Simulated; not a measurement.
# How long does r²SCAN take for GeSi2H2F?

GeSi2H2F (SMILES F[SiH][Si]#[GeH]) has 6 atoms, and is taken here as neutral and with spin multiplicity 2. A run at the r²SCAN-D4/def2-SVP level (92 basis functions) finished in 2.9 s, on 2 threads of an Intel Xeon Platinum 8375C (Ice Lake). Every run below took under ten seconds.

Neighbour distances include: Ge–Si 2.42 Å, Si–Si 2.24 Å, Si–F 1.65 Å, Ge–H 1.66 Å. Single points, run with an electronic-structure code. Settings: unrestricted. Each run used 2 threads of an Intel Xeon Platinum 8375C (Ice Lake).

| Method | Basis | Energy (hartree) | Wall time | Notes |
| --- | --- | --- | --- | --- |
| r²SCAN-D4 | def2-SVP (92 functions) | −2756.35359 | 2.9 s | no search from other starts |
| HF | STO-3G (43 functions) | −2721.97923 | 1.9 s |  |

No cost ratio is given, since the runs differ in settings. ⟨S²⟩ of the unrestricted determinant reaches 1.21, against 0.75 for a pure spin state.

The r²SCAN-D4/def2-SVP run was launched with `dft run input.yaml --threads 2 --pin off --max-ram 4350MiB --events-out events.jsonl --progress --plain --runs-dir runs`.

Each time is the wall time of a single run on a shared host, where other jobs can slow it. The times of the program are those of a development build of December 2026. Unless noted, its times include a search for a lower state from other starts. Results belong to these settings; their convergence is not shown here.
